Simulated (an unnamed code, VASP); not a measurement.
# CH16O7: results and run times by method

The system is a disordered cell of composition CH16O7. A run at the r²SCAN-D3(BJ) level (24 atoms, 1×1×1 k mesh) needed 90 s in VASP, with 1 MPI rank on an AMD EPYC (Zen 5).

Starting cell: 24 atoms, edges of 5.825 Å, angles of 90°, 8.23 Å³ per atom. Relaxation of the atoms, run with the unnamed code. Settings: plane waves to 420 eV with PAW; a 1×1×1 k mesh; no spin polarisation; PBEsol. Result: gap 4.78 eV.

Another structure of this composition: 24 atoms, edges of 6.274 Å, angles of 90°, 10.29 Å³ per atom. Single point with forces, stress and fields on a grid, computed with VASP 6.6.1. Settings: plane waves to 580 eV with PAW (C, H, O); a 1×1×1 k mesh; no spin polarisation. r²SCAN-D3(BJ) took 90 s with 1 MPI rank on an AMD EPYC (Zen 5). Result: pressure 0.0 GPa, largest force 4.039 eV/Å.

The forces show that the atoms are well away from equilibrium. The time of r²SCAN-D3(BJ) includes a first step with PBE, which took 21 s.

Each step of the r²SCAN-D3(BJ) run was launched with `mpirun -np 1 vasp_gam > vasp.out`.

Each time is the wall time of a single run on a shared host, where other jobs can slow it. The unnamed code was a development build of December 2026. Gaps lie between the cell's highest filled and lowest empty level on the k mesh. The 1×1×1 mesh is coarse, and a denser one would cost more. Results belong to these settings; their convergence is not shown here.
